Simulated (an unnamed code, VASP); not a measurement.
CdCl at 2 levels of theory: results, times and hardware

The system is a crystal of composition CdCl. A run at the r²SCAN level (2 atoms, 10×10×10 k mesh) needed 4.8 min in VASP, with 1 MPI rank on an Intel Xeon Platinum 8481C (Sapphire Rapids).

Starting cell: 2 atoms, space group F-43m, edges of 4.284 Å, angles of 60°, 27.79 Å³ per atom. Relaxation of cell and atoms, computed with the unnamed code. Settings: plane waves to 420 eV with PAW; a 6×6×6 k mesh; no spin polarisation; PBE. Result: relaxed volume 35.36 Å³/atom, no gap.

Another cell: 2 atoms, space group F-43m, edges of 4.256 Å, angles of 60°, 27.26 Å³ per atom. Single point, computed with VASP 6.6.1. Settings: plane waves to 550 eV with PAW (Cd, Cl); a 10×10×10 k mesh; no spin polarisation. r²SCAN took 4.8 min with 1 MPI rank on an Intel Xeon Platinum 8481C (Sapphire Rapids). Result: no gap, pressure 8.4 GPa.

The time of r²SCAN includes a first step with PBE, which took 75 s. A busy host probably lengthened the run of r²SCAN.

Each step of the r²SCAN run was launched with:
    mpirun -np 1 vasp_std > vasp.out

Each time is the wall time of a single run on a shared host, where other jobs can slow it. The unnamed code was a development build of December 2026. The results hold for the settings shown, and need not be converged.
